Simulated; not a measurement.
# CH7GeMgS at 3 levels of theory: results, times and hardware

CH7GeMgS (SMILES [CH3][GeH2][Mg][SH2+]) has 11 atoms, and is taken here with a charge of +1 and with spin multiplicity 1. A run at the CCSD(T)/def2-SVP level (117 basis functions) took 20 s, on 2 threads of an Intel Xeon at 2.7 GHz. Every run below took under a minute.

Neighbour distances include: Mg–Ge 2.61 Å, Ge–C 1.96 Å, Mg–S 2.67 Å, Ge–H 1.54 Å. Single points, computed with an electronic-structure code. Each run used 2 threads of an Intel Xeon at 2.7 GHz.

| Method | Basis | Energy (hartree) | Correlation energy (hartree) | Wall time | Notes |
| --- | --- | --- | --- | --- | --- |
| MP2 | def2-TZVPP (251 functions) | −2715.09330 | −0.81392 | 10 s | 16 frozen orbitals |
| CCSD(T) | def2-SVP (117 functions) | −2714.37907 | −0.61738 | 20 s | 16 frozen orbitals |

No ratio is drawn from the two times, since the runs differ in settings.

Another geometry was used too. Neighbour distances include: Mg–Ge 2.41 Å, Ge–C 1.98 Å, Mg–S 2.80 Å, Ge–H 1.54 Å. Single point, run with an electronic-structure code. Settings: def2-SVP (117 functions); no search from other starts. r²SCAN-D4 took 3.3 s on 2 threads of an Intel Xeon at 2.7 GHz. Result: energy −2716.78408 hartree.

The CCSD(T)/def2-SVP run was launched with `dft run input.yaml --threads 2 --pin off --max-ram 4350MiB --events-out events.jsonl --progress --plain --runs-dir runs`.

Times are wall-clock times, each measured once on a shared host, where other jobs can slow it. The program was a development build of December 2026, and later builds may differ in speed. Unless noted, its times include a search for a lower state from other starts. Results belong to these settings; their convergence is not shown here.
